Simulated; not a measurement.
# Timings for YW23S47: r²SCAN and HSE06

The system is a supercell of composition YW23S47 with a charge of +1 per cell. A run at the HSE06 level (71 atoms, 1×1×1 shifted k mesh) finished in 21 s, on one NVIDIA H100 GPU and 4 threads of an AMD EPYC 7R13 (Zen 3).

Cell: 71 atoms, edges of 10.833, 10.833 and 12.165 Å, angles of 90°, 90° and 120°, 17.41 Å³ per atom. Single points with forces, computed with an electronic-structure code. Settings: a 1×1×1 shifted k mesh; no spin polarisation. Each run used one NVIDIA H100 GPU and 4 threads of an AMD EPYC 7R13 (Zen 3).

| Method | Basis | Gap (eV) | Largest force (eV/Å) | Wall time |
| --- | --- | --- | --- | --- |
| r²SCAN | PAW (an earlier set), 500 eV | 0.24 | 0.339 | 3.7 s |
| HSE06 | PAW (an earlier set), 420 eV | – | 0.577 | 21 s |

No cost ratio is given, since the runs differ in settings. At one k point in this cell, the results of HSE06 may be off.

Each time is the wall time of a single run on a host shared with other jobs, which makes it rough. Other jobs may have used the GPU too. The times of the program are those of a development build of December 2026. Gaps lie between the cell's highest filled and lowest empty level on the k mesh. Results belong to these settings; their convergence is not shown here.
